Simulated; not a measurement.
What HF and r²SCAN cost for CHS2Si

CHS2Si (SMILES S=C1[SiH]S1) has 5 atoms, and is taken here as neutral and with spin multiplicity 2. A run at the r²SCAN-D4/def2-SVP level (73 basis functions) took 2.4 s, on 2 threads of an Intel Xeon Platinum 8259CL (Cascade Lake). Every run below took under ten seconds.

Neighbour distances: Si–S 2.38 Å, C–S 1.61 to 1.68 Å, Si–C 1.92 Å, Si–H 1.47 Å. Single points, run with an electronic-structure code. Settings: unrestricted. Hardware for each run: 2 threads of an Intel Xeon Platinum 8259CL (Cascade Lake).

Method     Basis                    Energy (hartree)  Wall time  Notes
r²SCAN-D4  def2-SVP (73 functions)  −1124.04789       2.4 s      no search from other starts
HF         STO-3G (33 functions)    −1109.82590       1.1 s

No ratio is drawn from the two times, since the runs differ in settings.

The r²SCAN-D4/def2-SVP run was launched with:
    dft run input.yaml --threads 2 --pin off --max-ram 4350MiB --events-out events.jsonl --progress --plain --runs-dir runs

Each time is the wall time of a single run on a shared host, where other jobs can slow it. The program was a development build of December 2026, and later builds may differ in speed. Unless noted, its times include a search for a lower state from other starts. The results hold for the settings shown, and need not be converged.
